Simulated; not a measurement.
# What PBE and r²SCAN cost for MgO4

The system is a crystal of composition MgO4. A run at the r²SCAN level (10 atoms, 8×6×6 k mesh) needed 51 s, on 1 thread of an Intel Xeon Platinum 8259CL (Cascade Lake). Every run below took under five minutes.

Starting cell: 10 atoms, space group P2_1/c, edges of 4.043, 5.740 and 5.551 Å, angles of 90°, 126.5° and 90°, 10.35 Å³ per atom. Relaxation of cell and atoms, run with an electronic-structure code. Settings: plane waves to 420 eV with PAW; an 8×6×6 k mesh; no spin polarisation. PBE took 1.9 min on 1 thread of an Intel Xeon Platinum 8259CL (Cascade Lake). Result: relaxed volume 10.35 Å³/atom, gap 0.67 eV.

Another cell: 10 atoms, space group P2_1/c, edges of 4.042, 5.756 and 5.541 Å, angles of 90°, 126.6° and 90°, 10.35 Å³ per atom. Single point with forces and stress, computed with an electronic-structure code. Settings: plane waves to 500 eV with PAW; an 8×6×6 k mesh; no spin polarisation. r²SCAN took 51 s on 1 thread of an Intel Xeon Platinum 8259CL (Cascade Lake). Result: gap 0.91 eV, pressure −5.0 GPa, largest force 0.379 eV/Å.

The r²SCAN run was launched with `dft run input.yaml --threads 1 --pin off --max-ram 2560MiB --backend cpu --events-out ev --progress --plain --runs-dir out`.

Each time is the wall time of a single run on a shared host, where other jobs can slow it. The program was a development build of December 2026, and later builds may differ in speed. Gaps are read on the k mesh, which can miss the band edges. The results hold for the settings shown, and need not be converged.
